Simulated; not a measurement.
# What PBEsol and HSE06 cost for MgB23O35

The system is a supercell of composition MgB23O35. A run at the HSE06 level (59 atoms, 1×1×1 shifted k mesh) finished in 4.2 min, on 8 threads of an Intel Xeon at 2.5 GHz (Skylake/Cascade Lake), building on an earlier run. Every run below took under five minutes.

Cell: 59 atoms, edges of 11.257, 11.257 and 9.429 Å, angles of 131.3°, 131.3° and 84°, 9.29 Å³ per atom. Single points with forces, computed with an electronic-structure code. Settings: spin-polarised; total moment held. Hardware for each run: 8 threads of an Intel Xeon at 2.5 GHz (Skylake/Cascade Lake).
- PBEsol (plane waves to 420 eV with PAW (an earlier set); 2×2×2 shifted mesh; started from an earlier run; also populations, field gradients and analysis of states): 53 s; gap 1.56 eV, largest force 0.062 eV/Å, net moment 1.00 μB
- r²SCAN (plane waves to 500 eV with PAW (an earlier set); 1×1×1 shifted mesh): 48 s; gap 2.53 eV, largest force 0.301 eV/Å, net moment 1.00 μB
- HSE06 (plane waves to 420 eV with PAW (an earlier set); 1×1×1 shifted mesh; started from an earlier run; also populations, field gradients and analysis of states): 4.2 min; gap 3.23 eV, largest force 0.493 eV/Å, net moment 1.00 μB

No ratio to PBEsol is drawn for r²SCAN or HSE06, since the runs differ in settings.

The HSE06 run was launched with `dft run input.yaml --threads 8 --pin off --max-ram 19783MiB --backend cpu --events-out ev --progress --plain --runs-dir out`.

Each time is the wall time of a single run on a shared host, where other jobs can slow it. The times of the program are those of a development build of December 2026. With spin, its times can include a search for a lower state. Gaps lie between the cell's highest filled and lowest empty level on the k mesh. The 1×1×1 and 2×2×2 meshes are coarse, and a denser one would cost more. The results hold for the settings shown, and need not be converged.
